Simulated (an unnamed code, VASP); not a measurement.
ZrPtTe3: PBEsol and r²SCAN

The system is a crystal of composition ZrPtTe3. A relaxation of cell and atoms at the r²SCAN+rVV10 level (5 atoms, 8×8×8 k mesh) took 4.8 min in the unnamed code, on 2 threads of an Arm Neoverse V1.

Starting cell: 5 atoms, space group I-4m2, edges of 9.586 Å, angles of 157.7°, 157.7° and 31.7°, 25.30 Å³ per atom. Relaxation of cell and atoms, computed with the unnamed code. Settings: plane waves to 500 eV with PAW; an 8×8×8 k mesh; no spin polarisation. r²SCAN+rVV10 took 4.8 min on 2 threads of an Arm Neoverse V1. Result: relaxed volume 26.05 Å³/atom, no gap.

The cell is the same as at the start above. Single point with forces, stress and fields on a grid, computed with VASP 6.6.1. Settings: plane waves to 520 eV with PAW (Pt, Te, Zr_sv); a 6×6×6 k mesh; no spin polarisation; PBEsol. Result: no gap, pressure 0.0 GPa, largest force 0.020 eV/Å.

The r²SCAN+rVV10 run was launched with:
    dft run input.yaml --threads 2 --pin off --max-ram 2211MiB --backend cpu --events-out ev --progress --plain --runs-dir out

Each time is the wall time of a single run on a shared host, where other jobs can slow it. The times of the unnamed code are those of a development build of December 2026. Results belong to these settings; their convergence is not shown here.
